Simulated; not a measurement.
The cost of calculations on C5H12Cl

C5H12Cl (SMILES CC(C)(C)C.[Cl-]) has 18 atoms, and is taken here with a charge of −1 and with spin multiplicity 1. A run at the CCSD(T)/def2-TZVPPD level (440 basis functions) needed 18 s, on one NVIDIA H100 GPU and 2 threads of an AMD EPYC 7R13 (Zen 3). Every run below took under a minute.

Neighbour distances: C–C 1.53 Å, C–H 1.10 Å. No bond of normal length joins Cl and C5H12, which come within 2.75 Å. Single points, computed with an electronic-structure code.

Method     Basis                        Energy (hartree)  Correlation energy (hartree)  HOMO–LUMO gap (eV)  Wall time  Hardware                                            Notes
BLYP-D4    def2-TZVPPD (440 functions)  −658.03301        –                             –                   2.9 s      1 × NVIDIA H100 + 2 threads, AMD EPYC 7R13 (Zen 3)
PBE-D4     def2-TZVPPD (440 functions)  −657.66888        –                             –                   3.6 s      1 × NVIDIA H100 + 2 threads, AMD EPYC 7R13 (Zen 3)
B97M-V     def2-TZVPPD (440 functions)  −658.02727        –                             –                   3.7 s      1 × NVIDIA H100 + 2 threads, AMD EPYC 7R13 (Zen 3)
r²SCAN-D4  def2-TZVPPD (440 functions)  −657.98012        –                             –                   4.4 s      1 × NVIDIA H100 + 2 threads, AMD EPYC 7R13 (Zen 3)
HF         STO-3G (46 functions)        −648.53522        –                             –                   0.46 s     2 threads, AMD EPYC 7R13 (Zen 3)
B3LYP-D4   def2-TZVPPD (440 functions)  −658.19076        –                             –                   2.7 s      1 × NVIDIA H100 + 2 threads, AMD EPYC 7R13 (Zen 3)
HSE06-D4   def2-TZVPPD (440 functions)  −657.72343        –                             –                   3.6 s      1 × NVIDIA H100 + 2 threads, AMD EPYC 7R13 (Zen 3)
PBE0-D4    def2-TZVPPD (440 functions)  −657.74552        –                             4.44                3.1 s      1 × NVIDIA H100 + 2 threads, AMD EPYC 7R13 (Zen 3)
B2PLYP     def2-TZVPPD (440 functions)  −657.80988        –                             –                   3.9 s      1 × NVIDIA H100 + 2 threads, AMD EPYC 7R13 (Zen 3)  10 frozen orbitals
MP2        def2-QZVPPD (790 functions)  −657.18618        −1.18735                      –                   6.0 s      1 × NVIDIA H100 + 2 threads, AMD EPYC 7R13 (Zen 3)  10 frozen orbitals
CCSD(T)    def2-TZVPPD (440 functions)  −657.21402        −1.23624                      –                   18 s       1 × NVIDIA H100 + 2 threads, AMD EPYC 7R13 (Zen 3)  10 frozen orbitals

No ratio to PBE-D4/def2-TZVPPD is drawn for the higher levels, because of different settings or a GPU on a shared host.

The CCSD(T)/def2-TZVPPD run was launched with:
    dft run in.yaml --threads 2 --pin off --events-out ev --progress --plain --max-ram 22528MiB --backend cuda --devices 0, --max-vram 18GiB

Times are wall-clock times, each measured once on a host shared with other jobs, which makes it rough. Other jobs may have used the GPU too. The program was a development build of December 2026, and later builds may differ in speed. Unless noted, its times include a search for a lower state from other starts. Results belong to these settings; their convergence is not shown here.
